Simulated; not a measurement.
# The cost of calculations on ZnTe2

ZnTe2 has 3 atoms, and is taken here as neutral and with spin multiplicity 1. A run at the CCSD(T)/def2-TZVPP level (164 basis functions) took 27 s, on 4 threads of an Arm Neoverse V1, building on an earlier run. Every run below took under a minute.

Neighbour distances: Te–Te 3.03 Å, Zn–Te 2.50 Å. Single points, run with an electronic-structure code. Settings: no search from other starts. Hardware for each run: 4 threads of an Arm Neoverse V1.

| Method | Basis | Energy (hartree) | Correlation energy (hartree) | HOMO–LUMO gap (eV) | Dipole (D) | Wall time | Notes |
| --- | --- | --- | --- | --- | --- | --- | --- |
| PBE-D4 | def2-TZVP (148 functions) | −2315.21159 | – | 0.32 | – | 1.6 s | core potential; started from an earlier run |
| revPBE-D4 | def2-TZVP (148 functions) | −2315.46280 | – | 0.35 | – | 1.5 s | core potential; started from an earlier run |
| r²SCAN-D4 | def2-TZVP (148 functions) | −2315.67630 | – | 0.59 | – | 3.5 s | core potential; started from an earlier run |
| HF | STO-3G (72 functions) | −14851.64760 | – | 8.44 | – | 3.3 s |  |
| B3LYP-D4 | def2-TZVP (148 functions) | −2315.71381 | – | 1.45 | 3.40 | 3.7 s | core potential; started from an earlier run; also forces |
| LC-ωPBE | def2-TZVP (148 functions) | −2315.29198 | – | 6.05 | – | 2.2 s | core potential; started from an earlier run |
| PBE0-D4 | def2-TZVP (148 functions) | −2315.25852 | – | 1.88 | – | 2.5 s | core potential; started from an earlier run |
| B2PLYP | def2-TZVP (148 functions) | −2314.82380 | – | – | – | 4.3 s | 17 frozen orbitals; core potential; started from an earlier run |
| MP2 | def2-TZVP (148 functions) | −2313.16457 | −1.32469 | – | – | 2.7 s | 17 frozen orbitals; core potential; started from an earlier run |
| RPA@PBE | def2-TZVP (148 functions) | −2313.43188 | −1.65930 | – | – | 4.6 s | 17 frozen orbitals; core potential; started from an earlier run |
| CCSD(T) | def2-TZVPP (164 functions) | −2313.19027 | −1.35008 | – | – | 27 s | 17 frozen orbitals; core potential; started from an earlier run |

No ratio to PBE-D4/def2-TZVP is drawn for the higher levels, because of different settings or a start from an earlier run.

The CCSD(T)/def2-TZVPP run was launched with `dft run in.yaml --threads 4 --pin off --events-out ev --progress --plain --max-ram 3916MiB`.

Each time is the wall time of a single run on a shared host, where other jobs can slow it. The times of the program are those of a development build of December 2026. Results belong to these settings; their convergence is not shown here.
